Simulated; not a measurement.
GaGeHOCl2 at 2 levels of theory: results, times and hardware

GaGeHOCl2 has 6 atoms, and is taken here as neutral and with spin multiplicity 1. A run at the r²SCAN-D4/def2-SVP level (119 basis functions) finished in 1.9 s, on 2 threads of an Intel Xeon 6975P-C (Granite Rapids). Every run below took under ten seconds.

Neighbour distances: Ge–Cl 2.48 Å, Ga–Cl 2.49 Å, Ge–O 1.74 Å, O–H 0.95 Å. Single points, run with an electronic-structure code. Each run used 2 threads of an Intel Xeon 6975P-C (Granite Rapids).

Method     Basis                     Energy (hartree)  HOMO–LUMO gap (eV)  Wall time  Notes
r²SCAN-D4  def2-SVP (119 functions)  −4997.27564       4.12                1.9 s      no search from other starts
HF         STO-3G (60 functions)     −4936.30828       –                   3.9 s

No ratio is drawn from the two times, since the runs differ in settings.

The r²SCAN-D4/def2-SVP run was launched with:
    dft run input.yaml --threads 2 --pin off --max-ram 4350MiB --events-out events.jsonl --progress --plain --runs-dir runs

Each time is the wall time of a single run on a shared host, where other jobs can slow it. The program was a development build of December 2026, and later builds may differ in speed. Unless noted, its times include a search for a lower state from other starts. The results hold for the settings shown, and need not be converged.
